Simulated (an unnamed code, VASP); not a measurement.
What PBE and B3LYP cost for TiSi

The system is a crystal of composition TiSi. A relaxation of cell and atoms at the B3LYP level (2 atoms, 4×5×5 k mesh) took 91 s in the unnamed code, on 2 threads of an Arm Neoverse V2.

Starting cell: 2 atoms, space group Amm2, edges of 3.799, 2.800 and 2.800 Å, angles of 80.4°, 90° and 90°, 14.68 Å³ per atom. Relaxations of cell and atoms, computed with the unnamed code. Settings: no spin polarisation.

Method  Basis        k mesh  Relaxed volume (Å³/atom)  Gap (eV)  Wall time  Hardware                                            Notes
PBE     PAW, 420 eV  4×6×6   14.61                     none      4.4 s      1 thread, AMD EPYC 9R45 (Zen 5)
r²SCAN  PAW, 500 eV  4×6×6   14.41                     none      28 s       1 thread, Arm Neoverse V1
HF      PAW, 420 eV  4×5×5   15.95                     none      3.1 min    1 × NVIDIA H100 + 2 threads, AMD EPYC 7R13 (Zen 3)
B3LYP   PAW, 420 eV  4×5×5   15.12                     none      91 s       2 threads, Arm Neoverse V2
HSE06   PAW, 420 eV  4×5×5   14.59                     none      37 s       1 × NVIDIA H100 + 2 threads, AMD EPYC 7R13 (Zen 3)  also fields on a grid
PBE0    PAW, 420 eV  4×5×5   14.54                     none      42 s       1 × NVIDIA H100 + 2 threads, AMD EPYC 7R13 (Zen 3)

No ratio to PBE is drawn for the higher levels, since the runs differ in hardware and settings.

The cell is the same as at the start above. Single points with forces and stress, run with VASP 6.6.1. Settings: no spin polarisation.

Method    Basis                          k mesh  Gap (eV)  Pressure (GPa)  Largest force (eV/Å)  Hardware
PBE       PAW (Si_GW, Ti_sv_GW), 450 eV  4×5×5   none      –               0.044                 1 MPI rank, Intel Xeon 6975P-C (Granite Rapids)
r²SCAN    PAW (Si, Ti_sv), 550 eV        6×6×6   none      −1.3            0.048                 1 MPI rank, AMD EPYC (Zen 5)
r²SCAN50  PAW (Si, Ti_sv), 440 eV        4×5×5   none      −6.1            0.084                 1 MPI rank, Intel Xeon Platinum 8559C (Emerald Rapids)

The B3LYP run was launched with:
    dft run input.yaml --threads 2 --pin off --max-ram 5632MiB --backend cpu --events-out ev --progress --plain --runs-dir out

Times are wall-clock times, each measured once on a shared host, where other jobs can slow it. Other jobs may have used the GPU too. The unnamed code was a development build of December 2026, and later builds may differ in speed. The 4×5×5 mesh is coarse, and a denser one would cost more. Results belong to these settings; their convergence is not shown here.
